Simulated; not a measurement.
# Timings for CAuBO: PBE0 and CCSD(T)

CAuBO (SMILES O=[B-]=[C+][Au]) has 4 atoms, and is taken here as neutral and with spin multiplicity 3, which need not be its ground state. A run at the CCSD(T)/def2-TZVPP level (149 basis functions) finished in 4.4 min, on 1 thread of an Intel Xeon at 2.5 GHz (Skylake/Cascade Lake). Every run below took under five minutes.

Neighbour distances: Au–C 1.91 Å, B–O 1.23 Å, B–C 1.48 Å. Single points, computed with an electronic-structure code. Settings: unrestricted; core potential. Hardware for each run: 1 thread of an Intel Xeon at 2.5 GHz (Skylake/Cascade Lake).

| Method | Basis | Energy (hartree) | Correlation energy (hartree) | Dipole (D) | Wall time | Notes |
| --- | --- | --- | --- | --- | --- | --- |
| PBE0 | def2-TZVPD (157 functions) | −273.73002 | – | 6.05 | 19 s | also forces |
| CCSD(T) | def2-TZVPP (149 functions) | −273.26815 | −1.04874 | – | 4.4 min | 3 frozen orbitals |

No cost ratio is given, since the runs differ in settings.

The CCSD(T)/def2-TZVPP run was launched with `dft run input.yaml --threads 1 --pin off --max-ram 2610MiB --events-out events.jsonl --progress --plain --runs-dir runs`.

Each time is the wall time of a single run on a shared host, where other jobs can slow it. The program was a development build of December 2026, and later builds may differ in speed. Unless noted, its times include a search for a lower state from other starts. Results belong to these settings; their convergence is not shown here.
